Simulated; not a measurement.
# CH6CuSbSi: results and run times by method

CH6CuSbSi has 10 atoms, and is taken here as neutral and with spin multiplicity 1. A run at the r²SCAN-D4/def2-SVP level (119 basis functions) finished in 8.1 s, on 2 threads of an Intel Xeon at 2.5 GHz (Skylake/Cascade Lake). Every run below took under a minute.

Neighbour distances include: Cu–Sb 2.78 Å, C–Sb 2.21 Å, Si–C 1.90 Å, Cu–H 1.54 Å. Single points, run with an electronic-structure code. Each run used 2 threads of an Intel Xeon at 2.5 GHz (Skylake/Cascade Lake).
- r²SCAN-D4 (def2-SVP, 119 functions; no search from other starts; core potential): 8.1 s; energy −2211.57047 hartree
- HF (STO-3G, 65 functions): 25 s; energy −8198.17743 hartree

No cost ratio is given, since the runs differ in settings.

The r²SCAN-D4/def2-SVP run was launched with `dft run input.yaml --threads 2 --pin off --max-ram 4350MiB --events-out events.jsonl --progress --plain --runs-dir runs`.

Each time is the wall time of a single run on a host shared with other jobs, which makes it rough. The times of the program are those of a development build of December 2026. Unless noted, its times include a search for a lower state from other starts. The results hold for the settings shown, and need not be converged.
